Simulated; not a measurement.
# How long does r²SCAN take for C3H6Mg?

C3H6Mg has 10 atoms, and is taken here as neutral and with spin multiplicity 1. A run at the r²SCAN-D4/def2-SVP level (90 basis functions) took 1.1 s, on 2 threads of an Intel Xeon Platinum 8259CL (Cascade Lake).

Neighbour distances: Mg–C 2.05 Å, C–C 1.21 Å, Mg–H 1.61 Å, C–H 1.06 to 1.09 Å. No bond of normal length joins CH4 and C2H2Mg, which come within 2.90 Å. Single points, computed with an electronic-structure code. Each run used 2 threads of an Intel Xeon Platinum 8259CL (Cascade Lake).

| Method | Basis | Energy (hartree) | Wall time | Notes |
| --- | --- | --- | --- | --- |
| r²SCAN-D4 | def2-SVP (90 functions) | −317.65391 | 1.1 s | no search from other starts |
| HF | STO-3G (30 functions) | −312.71914 | 0.14 s |  |

No ratio is drawn from the two times, since the runs differ in settings.

The r²SCAN-D4/def2-SVP run was launched with `dft run input.yaml --threads 2 --pin off --max-ram 4350MiB --events-out events.jsonl --progress --plain --runs-dir runs`.

Each time is the wall time of a single run on a host shared with other jobs, which makes it rough. The times of the program are those of a development build of December 2026. Unless noted, its times include a search for a lower state from other starts. The results hold for the settings shown, and need not be converged.
